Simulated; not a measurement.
# What r²SCAN and CCSD(T) cost for GeSi2H7Cl

GeSi2H7Cl (SMILES [SiH3][SiH2][GeH2][Cl]) has 11 atoms, and is taken here as neutral and with spin multiplicity 1. A run at the CCSD(T)/def2-SVP level (121 basis functions) took 24 s, on 2 threads of an Intel Xeon at 2.5 GHz (Skylake/Cascade Lake).

Neighbour distances include: Ge–Cl 2.20 Å, Ge–Si 2.40 Å, Si–Si 2.35 Å, Ge–H 1.54 Å. Single points, run with an electronic-structure code. Each one ran with 2 threads of an Intel Xeon at 2.5 GHz (Skylake/Cascade Lake).
- MP2 (def2-TZVPP, 272 functions; 24 frozen orbitals): 21 s; energy −3117.58440 hartree, correlation energy −0.70117 hartree
- CCSD(T) (def2-SVP, 121 functions; 24 frozen orbitals): 24 s; energy −3116.89907 hartree, correlation energy −0.64457 hartree

No ratio is drawn from the two times, since the runs differ in settings.

Another geometry was used too. Neighbour distances include: Ge–Cl 2.12 Å, Ge–Si 2.37 Å, Si–Si 2.32 Å, Ge–H 1.53 Å. Single point, computed with an electronic-structure code. Settings: def2-SVP (121 functions); no search from other starts. r²SCAN-D4 took 1.9 s on 2 threads of an Intel Xeon Platinum 8375C (Ice Lake). Result: energy −3119.74906 hartree, HOMO–LUMO gap 5.63 eV.

The CCSD(T)/def2-SVP run was launched with `dft run input.yaml --threads 2 --pin off --max-ram 5220MiB --events-out events.jsonl --progress --plain --runs-dir runs`.

Each time is the wall time of a single run on a shared host, where other jobs can slow it. The program was a development build of December 2026, and later builds may differ in speed. Unless noted, its times include a search for a lower state from other starts. The results hold for the settings shown, and need not be converged.
